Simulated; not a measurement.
The cost of calculations on SiPSO

SiPSO (SMILES O1[Si-]=[S][P]1) has 4 atoms, and is taken here with a charge of −1 and with spin multiplicity 1. A run at the CCSD(T)/def2-SVPD level (98 basis functions) needed 37 s, on 1 thread of an Intel Xeon at 2.5 GHz (Skylake/Cascade Lake). Every run below took under a minute.

Neighbour distances: P–S 2.17 Å, Si–S 2.19 Å, P–O 1.72 Å, Si–O 1.71 Å. Single points, computed with an electronic-structure code. Each one ran with 1 thread of an Intel Xeon at 2.5 GHz (Skylake/Cascade Lake).

Method   Basis                        Energy (hartree)  Correlation energy (hartree)  Wall time  Notes
MP2      def2-TZVPPD (187 functions)  −1102.85368       −0.66971                      44 s       16 frozen orbitals
CCSD(T)  def2-SVPD (98 functions)     −1102.33990       −0.60343                      37 s       16 frozen orbitals

No cost ratio is given, since the runs differ in settings.

The CCSD(T)/def2-SVPD run was launched with:
    dft run input.yaml --threads 1 --pin off --max-ram 2610MiB --events-out events.jsonl --progress --plain --runs-dir runs

Each time is the wall time of a single run on a shared host, where other jobs can slow it. The times of the program are those of a development build of December 2026. Unless noted, its times include a search for a lower state from other starts. Results belong to these settings; their convergence is not shown here.
